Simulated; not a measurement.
# Timings for BSiHClF2: HF and r²SCAN

BSiHClF2 (SMILES F[Si](F)=[BH-]Cl) has 6 atoms, and is taken here with a charge of −1 and with spin multiplicity 1. A run at the r²SCAN-D4/def2-SVPD level (125 basis functions) needed 1.1 s, on 2 threads of an Intel Xeon 6975P-C (Granite Rapids). Every run below took under ten seconds.

Neighbour distances: Si–F 1.67 to 1.68 Å, B–Cl 1.86 Å, B–Si 1.83 Å, B–H 1.19 Å. Single points, run with an electronic-structure code. Hardware for each run: 2 threads of an Intel Xeon 6975P-C (Granite Rapids).

| Method | Basis | Energy (hartree) | HOMO–LUMO gap (eV) | Wall time | Notes |
| --- | --- | --- | --- | --- | --- |
| r²SCAN-D4 | def2-SVPD (125 functions) | −974.44727 | 2.30 | 1.1 s | no search from other starts |
| HF | STO-3G (34 functions) | −961.11160 | – | 0.10 s |  |

No ratio is drawn from the two times, since the runs differ in settings. The highest filled level lies above zero in at least one run, where the extra charge is then held only by the finite basis.

The r²SCAN-D4/def2-SVPD run was launched with `dft run input.yaml --threads 2 --pin off --max-ram 4350MiB --events-out events.jsonl --progress --plain --runs-dir runs`.

Each time is the wall time of a single run on a shared host, where other jobs can slow it. The times of the program are those of a development build of December 2026. Unless noted, its times include a search for a lower state from other starts. Results belong to these settings; their convergence is not shown here.
